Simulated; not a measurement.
# The cost of calculations on C6H6N2O

C6H6N2O (SMILES N#CC1COC(C#N)C1) has 15 atoms, and is taken here as neutral and with spin multiplicity 1. A run at the CCSD(T)/def2-SVP level (156 basis functions) finished in 2.4 min, on 2 threads of an Intel Xeon at 2.5 GHz (Skylake/Cascade Lake). Every run below took under five minutes.

Neighbour distances: C–O 1.41 to 1.43 Å, C–N 1.16 Å, C–C 1.46 to 1.55 Å, C–H 1.10 Å. Single points, run with an electronic-structure code. Each run used 2 threads of an Intel Xeon at 2.5 GHz (Skylake/Cascade Lake).
- MP2 (def2-TZVPP, 363 functions; 9 frozen orbitals): 50 s; energy −416.14692 hartree, correlation energy −1.56082 hartree
- CCSD(T) (def2-SVP, 156 functions; 9 frozen orbitals): 2.4 min; energy −415.48460 hartree, correlation energy −1.37462 hartree

No cost ratio is given, since the runs differ in settings.

Another geometry was used too. Neighbour distances: C–O 1.41 to 1.42 Å, C–N 1.14 Å, C–C 1.44 to 1.55 Å, C–H 1.09 to 1.10 Å. Single point, computed with an electronic-structure code. Settings: def2-SVP (156 functions); no search from other starts. r²SCAN-D4 took 6.0 s on 2 threads of an Intel Xeon at 2.5 GHz (Skylake/Cascade Lake). Result: energy −416.37057 hartree, HOMO–LUMO gap 6.62 eV.

The CCSD(T)/def2-SVP run was launched with `dft run input.yaml --threads 2 --pin off --max-ram 5220MiB --events-out events.jsonl --progress --plain --runs-dir runs`.

Each time is the wall time of a single run on a shared host, where other jobs can slow it. The times of the program are those of a development build of December 2026. Unless noted, its times include a search for a lower state from other starts. The results hold for the settings shown, and need not be converged.
